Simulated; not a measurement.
# What PBE and r²SCAN cost for Cs2Au3Tl

The system is a crystal of composition Cs2Au3Tl. A run at the r²SCAN level (6 atoms, 10×10×4 k mesh) finished in 2.5 min, on 1 thread of an Intel Xeon 6975P-C (Granite Rapids). Every run below took under five minutes.

Cell: 6 atoms, space group P4/mmm, edges of 4.110, 4.110 and 12.523 Å, angles of 90°, 35.25 Å³ per atom. Single points with forces, stress, bands on a path, DOS, Bader charges and populations, computed with an electronic-structure code. Settings: a 10×10×4 k mesh; no spin polarisation. Hardware for each run: 1 thread of an Intel Xeon 6975P-C (Granite Rapids).

| Method | Basis | Gap (eV) | Pressure (GPa) | Largest force (eV/Å) | Wall time | Notes |
| --- | --- | --- | --- | --- | --- | --- |
| PBE | PAW, 420 eV | none | 0.0 | 0.008 | 92 s | also fields on a grid |
| r²SCAN | PAW, 500 eV | none | −1.0 | 0.074 | 2.5 min |  |

No cost ratio is given, since the runs differ in settings.

The r²SCAN run was launched with `dft run input.yaml --threads 1 --pin off --max-ram 2560MiB --backend cpu --events-out ev --progress --plain --runs-dir out`.

Each time is the wall time of a single run on a shared host, where other jobs can slow it. The times of the program are those of a development build of December 2026. Results belong to these settings; their convergence is not shown here.
